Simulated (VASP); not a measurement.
# PtPdF5: results and run times by method

The system is a supercell of composition PtPdF5. A run at the r²SCAN level (7 atoms, 4×5×4 shifted k mesh) needed 9.2 min in VASP, with 1 MPI rank on an Intel Xeon Platinum 8375C (Ice Lake).

Cell: 7 atoms, edges of 5.140, 5.145 and 5.664 Å, angles of 116.6°, 90° and 120.3°, 15.79 Å³ per atom. Single point with forces and stress, run with VASP 6.6.1. Settings: plane waves to 520 eV with PAW (F, Pd, Pt); a 4×5×4 shifted k mesh; no spin polarisation. PBE took 3.8 min with 1 MPI rank on an AMD EPYC (Zen 4). Result: no gap, pressure 0.8 GPa, largest force 3.598 eV/Å.

The forces show that the atoms are well away from equilibrium.

Another structure of this composition: 7 atoms, edges of 5.044, 4.944 and 5.605 Å, angles of 116.8°, 91° and 119.8°, 14.70 Å³ per atom. Single point with forces and stress, run with VASP 6.6.1. Settings: plane waves to 580 eV with PAW (F, Pd, Pt); a 4×5×4 shifted k mesh; no spin polarisation. r²SCAN took 9.2 min with 1 MPI rank on an Intel Xeon Platinum 8375C (Ice Lake). Result: no gap, pressure 7.0 GPa, largest force 5.351 eV/Å.

The forces show that the atoms are well away from equilibrium. The time of r²SCAN includes a first step with PBE, which took 3.2 min.

Each step of the r²SCAN run was launched with `mpirun -np 1 vasp_std > vasp.out`.

Each time is the wall time of a single run on a shared host, where other jobs can slow it. The results hold for the settings shown, and need not be converged.
